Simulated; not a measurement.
# The cost of calculations on AlBH4O2

AlBH4O2 has 8 atoms, and is taken here as neutral and with spin multiplicity 1. A run at the CCSD(T)/def2-TZVPP level (191 basis functions) needed 55 s, on 2 threads of an Arm Neoverse V1. Every run below took under a minute.

Neighbour distances include: Al–O 1.68 Å, B–O 1.34 to 1.37 Å, Al–H 1.58 Å, O–H 0.96 Å. Single points, run with an electronic-structure code. Settings: def2-TZVPP (191 functions). Hardware for each run: 2 threads of an Arm Neoverse V1.
- PBE-D4: 2.1 s; energy −420.01287 hartree
- r²SCAN-D4: 4.5 s; energy −420.23951 hartree
- B3LYP-D4: 3.2 s; energy −420.40098 hartree
- PBE0-D4: 3.0 s; energy −420.04431 hartree, HOMO–LUMO gap 7.29 eV
- ωB97M-V: 8.5 s; energy −420.28225 hartree
- CCSD(T) (8 frozen orbitals): 55 s; energy −419.59849 hartree, correlation energy −0.69906 hartree

At the same numerical settings on the same kind of machine, r²SCAN-D4 took about 2.2 times as long as PBE-D4, ωB97M-V about 4.1 times and CCSD(T) about 27 times.

The CCSD(T) run was launched with `dft run in.yaml --threads 2 --pin off --events-out ev --progress --plain --max-ram 4352MiB`.

Each time is the wall time of a single run on a host shared with other jobs, which makes it rough. The times of the program are those of a development build of December 2026. Unless noted, its times include a search for a lower state from other starts. The results hold for the settings shown, and need not be converged.
